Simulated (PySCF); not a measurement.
# What BLYP and PBE0 cost for C6H3ClS

C6H3ClS (SMILES C#Cc1cc(Cl)cs1) has 11 atoms, and is taken here as neutral and with spin multiplicity 1. An NMR calculation at the PBE0/pcSseg-1 level (165 basis functions) took 21 s in PySCF, on 1 thread of an Arm Neoverse V2.

Neighbour distances: C–Cl 1.72 Å, C–S 1.72 to 1.74 Å, C–C 1.20 to 1.41 Å, C–H 1.05 to 1.07 Å. NMR calculations with field gradients, run with PySCF 2.14.0 (with in-house routines). Settings: density fitting. Hardware for each run: 1 thread of an Arm Neoverse V2.

| Method | Basis | Mean C shielding (ppm) | Mean H shielding (ppm) | HOMO–LUMO gap (eV) | Wall time | Notes |
| --- | --- | --- | --- | --- | --- | --- |
| BLYP | pcSseg-1 (165 functions) | 60.6 | 26.25 | 3.50 | 28 s | also a triplet excitation |
| LC-ωPBE | 6-31G (86 functions) | 89.6 | 26.84 | 10.02 | 12 s | continuum solvent, acetone |
| PBE0 | pcSseg-1 (165 functions) | 67.7 | 25.91 | 5.30 | 21 s |  |

No ratio to BLYP/pcSseg-1 is drawn for LC-ωPBE/6-31G or PBE0/pcSseg-1, since the runs differ in settings.

Each time is the wall time of a single run on a host shared with other jobs, which makes it rough. Results belong to these settings; their convergence is not shown here.
